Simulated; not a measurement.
# What PBE and HSE06 cost for Ga64AlO96

The system is a supercell of composition Ga64AlO96. A run at the HSE06 level (161 atoms, 1×1×1 k mesh) took 2.0 min, on one NVIDIA H100 GPU and 4 threads of an AMD EPYC 7R13 (Zen 3), building on an earlier run.

Cell: 161 atoms, edges of 12.456, 12.333 and 11.754 Å, angles of 90°, 103.7° and 90°, 10.90 Å³ per atom. Single points with forces, run with an electronic-structure code. Settings: a 1×1×1 k mesh; spin-polarised; total moment held. Each one ran with one NVIDIA H100 GPU and 4 threads of an AMD EPYC 7R13 (Zen 3).
- PBE (plane waves to 420 eV with PAW (an earlier set); started from an earlier run): 3.5 s; gap 0.58 eV, largest force 0.030 eV/Å, net moment 1.00 μB
- r²SCAN (plane waves to 500 eV with PAW (an earlier set)): 4.9 s; gap 0.94 eV, largest force 0.284 eV/Å, net moment 1.00 μB
- HSE06 (plane waves to 420 eV with PAW (an earlier set); started from an earlier run; also populations, field gradients and analysis of states): 2.0 min; gap 1.27 eV, largest force 0.364 eV/Å, net moment 1.00 μB

No ratio to PBE is drawn for r²SCAN or HSE06, since the runs differ in settings. From PBE to HSE06 the gap goes from 0.58 to 1.27 eV. At one k point in this cell, the results of HSE06 may be off.

Times are wall-clock times, each measured once on a shared host, where other jobs can slow it. Other jobs may have used the GPU too. The program was a development build of December 2026, and later builds may differ in speed. With spin, its times can include a search for a lower state. Gaps lie between the cell's highest filled and lowest empty level on the k mesh. Results belong to these settings; their convergence is not shown here.
